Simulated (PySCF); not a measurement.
# How long does PBE0 take for C3H10BN3O?

C3H10BN3O (SMILES CNB(N)NC(C)=O) has 18 atoms, and is taken here as neutral and with spin multiplicity 1. An NMR calculation at the PBE0/pcSseg-1 level (186 basis functions) took 50 s in PySCF, on 1 thread of an AMD EPYC 7571. Every run below took under a minute.

Neighbour distances include: C–O 1.22 Å, C–N 1.35 to 1.44 Å, B–N 1.40 to 1.46 Å, C–C 1.52 Å. NMR calculations, computed with PySCF 2.14.0 (with in-house routines). Settings: pcSseg-1 (186 functions); density fitting. Each run used 1 thread of an AMD EPYC 7571.

| Method | Mean C shielding (ppm) | Mean H shielding (ppm) | HOMO–LUMO gap (eV) | Wall time | Notes |
| --- | --- | --- | --- | --- | --- |
| PW91 | 103.8 | 28.63 | 4.42 | 38 s | continuum solvent, water |
| PBE0 | 109.4 | 28.99 | 7.02 | 50 s | also field gradients |

No cost ratio is given, since the runs differ in settings.

Times are wall-clock times, each measured once on a shared host, where other jobs can slow it. The results hold for the settings shown, and need not be converged.
